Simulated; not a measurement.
# The cost of calculations on Sr6Zr8BiO24

The system is a supercell of composition Sr6Zr8BiO24. A run at the HSE06 level (39 atoms, 1×1×1 shifted k mesh) took 1.9 min, on 8 threads of an Intel Xeon 6975P-C (Granite Rapids). Every run below took under five minutes.

Starting cell: 39 atoms, edges of 8.260 Å, angles of 90°, 14.45 Å³ per atom. Relaxation of the atoms, computed with an electronic-structure code. Further output: populations and fields on a grid. Settings: plane waves to 420 eV with PAW; a 1×1×1 shifted k mesh; spin-polarised; symmetry off. PBEsol took 2.6 min on 8 threads of an Intel Xeon Platinum 8488C (Sapphire Rapids). Result: gap 0.15 eV, net moment 1.00 μB.

Cell: 39 atoms, edges of 8.260 Å, angles of 90°, 14.45 Å³ per atom. Its atoms' positions may differ from those above. Single point with forces, populations and analysis of states, computed with an electronic-structure code. Settings: plane waves to 420 eV with PAW; a 1×1×1 shifted k mesh; spin-polarised; symmetry off. HSE06 took 1.9 min on 8 threads of an Intel Xeon 6975P-C (Granite Rapids). Result: gap 1.18 eV, largest force 0.443 eV/Å, net moment 1.00 μB.

The HSE06 run was launched with `dft run in.yaml --threads 8 --pin off --max-ram 13300MiB --runs-dir r --events-out ev --progress --plain`.

Times are wall-clock times, each measured once on a shared host, where other jobs can slow it. The times of the program are those of a development build of December 2026. With spin, its times can include a search for a lower state. Gaps lie between the cell's highest filled and lowest empty level on the k mesh. The 1×1×1 mesh is coarse, and a denser one would cost more. Results belong to these settings; their convergence is not shown here.
